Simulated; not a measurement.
# How long does CCSD(T) take for CH6BNTe?

CH6BNTe (SMILES BNC[TeH]) has 10 atoms, and is taken here as neutral and with spin multiplicity 1. A run at the CCSD(T)/def2-TZVPP level (227 basis functions) finished in 2.5 min, on 4 threads of an Arm Neoverse V1.

Neighbour distances include: C–Te 2.17 Å, C–N 1.43 Å, B–N 1.39 Å, Te–H 1.66 Å. Single points, run with an electronic-structure code. Settings: core potential. Hardware for each run: 4 threads of an Arm Neoverse V1.

| Method | Basis | Energy (hartree) | Correlation energy (hartree) | HOMO–LUMO gap (eV) | Dipole (D) | Wall time | Notes |
| --- | --- | --- | --- | --- | --- | --- | --- |
| PBE-D4 | def2-TZVPP (227 functions) | −389.23194 | – | 3.51 | 1.35 | 2.3 s | also forces |
| r²SCAN-D4 | def2-TZVPP (227 functions) | −389.43196 | – | 3.95 | 1.27 | 4.5 s | also forces |
| B3LYP-D4 | def2-TZVPP (227 functions) | −389.51687 | – | 4.92 | 1.29 | 4.0 s | also forces |
| PBE0-D4 | def2-TZVPP (227 functions) | −389.26672 | – | 5.37 | – | 2.6 s |  |
| ωB97X-V | def2-TZVPP (227 functions) | −389.35101 | – | 9.58 | – | 7.5 s |  |
| B2PLYP | def2-TZVPP (227 functions) | −389.11551 | – | – | – | 5.5 s | 7 frozen orbitals |
| MP2 | def2-QZVPP (433 functions) | −388.71587 | −1.15238 | – | – | 19 s | 7 frozen orbitals |
| CCSD(T) | def2-TZVPP (227 functions) | −388.55743 | −1.00180 | – | – | 2.5 min | 7 frozen orbitals |

At the same numerical settings on the same kind of machine, r²SCAN-D4/def2-TZVPP took about 2.0 times as long as PBE-D4/def2-TZVPP, and B3LYP-D4/def2-TZVPP about 1.8 times. No ratio to PBE-D4/def2-TZVPP is drawn for the other higher levels, since the runs differ in settings.

The CCSD(T)/def2-TZVPP run was launched with `dft run in.yaml --threads 4 --pin off --events-out ev --progress --plain --max-ram 10444MiB`.

Times are wall-clock times, each measured once on a shared host, where other jobs can slow it. The times of the program are those of a development build of December 2026. Unless noted, its times include a search for a lower state from other starts. Results belong to these settings; their convergence is not shown here.
